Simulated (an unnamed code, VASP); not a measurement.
The cost of calculations on WCl6

The system is a crystal of composition WCl6. A run at the HSE06 level (7 atoms, 3×3×3 k mesh) needed 9.2 s in the unnamed code, on 8 threads of an Intel Xeon 6975P-C (Granite Rapids).

Cell: 7 atoms, space group R-3, edges of 6.678 Å, angles of 55.7°, 27.11 Å³ per atom. Single points with forces and stress, run with the unnamed code. Settings: no spin polarisation.

Method  Basis                         k mesh  Gap (eV)  Pressure (GPa)  Largest force (eV/Å)  Wall time  Hardware
PBEsol  PAW (an earlier set), 420 eV  3×3×3   1.70      0.0             0.004                 4.2 s      4 threads, Intel Xeon at 2.6 GHz (Ice Lake)
r²SCAN  PAW (an earlier set), 500 eV  6×6×6   1.95      0.6             0.126                 8.0 s      4 threads, Arm Neoverse V2
HSE06   PAW (an earlier set), 420 eV  3×3×3   2.71      0.3             0.179                 9.2 s      8 threads, Intel Xeon 6975P-C (Granite Rapids)

No ratio to PBEsol is drawn for r²SCAN or HSE06, since the runs differ in hardware and settings. The gap is 1.01 eV wider with HSE06 than with PBEsol.

Starting cell: 7 atoms, space group R-3, edges of 6.578 Å, angles of 55.1°, 25.50 Å³ per atom. Relaxations of cell and atoms, computed with VASP 6.6.1. Settings: plane waves to 600 eV with PAW (Cl, W_sv); a 5×5×5 k mesh; no spin polarisation.

Method  Relaxed volume (Å³/atom)  Gap (eV)  Hardware
PBE     33.43                     1.84      1 MPI rank, AMD EPYC 7R13 (Zen 3)
r²SCAN  27.59                     1.96      1 MPI rank, Intel Xeon 6975P-C (Granite Rapids)

The cell relaxes to 27.59 Å³ per atom with r²SCAN, against 33.43 with PBE.

The HSE06 run was launched with:
    dft run input.yaml --threads 8 --pin off --max-ram 22528MiB --backend cpu --events-out ev --progress --plain --runs-dir out

Each time is the wall time of a single run on a shared host, where other jobs can slow it. The unnamed code was a development build of December 2026, and later builds may differ in speed. Gaps are read on the k mesh, which can miss the band edges. Results belong to these settings; their convergence is not shown here.
